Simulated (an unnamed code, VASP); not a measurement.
# Timings for In3Ga5P8: HSE06

The system is a periodic cell of composition In3Ga5P8. A run at the HSE06 level (96 atoms, 1×1×1 k mesh) needed 74 s in the unnamed code, on one NVIDIA GB300 GPU and 8 threads of an Arm Neoverse V2.

Cell: 96 atoms, space group P1, edges of 11.844, 13.682 and 13.005 Å, angles of 90°, 21.95 Å³ per atom. Single point with forces, populations and analysis of states, computed with the unnamed code. Settings: plane waves to 420 eV with PAW; a 1×1×1 k mesh; no spin polarisation. HSE06 took 74 s on one NVIDIA GB300 GPU and 8 threads of an Arm Neoverse V2. Result: gap 2.01 eV, largest force 0.141 eV/Å.

The cell is the same as above. Single point with forces and stress, computed with VASP 6.6.1. Settings: plane waves to 500 eV with PAW (Ga_d, In_d, P); a 1×1×1 shifted k mesh; no spin polarisation; symmetry off; PBEsol with 4 MPI ranks on an Intel Xeon Platinum 8488C (Sapphire Rapids). Result: gap 1.63 eV, pressure 0.0 GPa, largest force 0.012 eV/Å.

The HSE06 run was launched with `dft run in.yaml --threads 8 --pin off --max-ram 118750MiB --runs-dir r --events-out ev --progress --plain --backend cuda --devices 0,`.

Each time is the wall time of a single run on a host shared with other jobs, which makes it rough. Other jobs may have used the GPU too. The unnamed code was a development build of December 2026, and later builds may differ in speed. Gaps are read on the k mesh, which can miss the band edges. The results hold for the settings shown, and need not be converged.
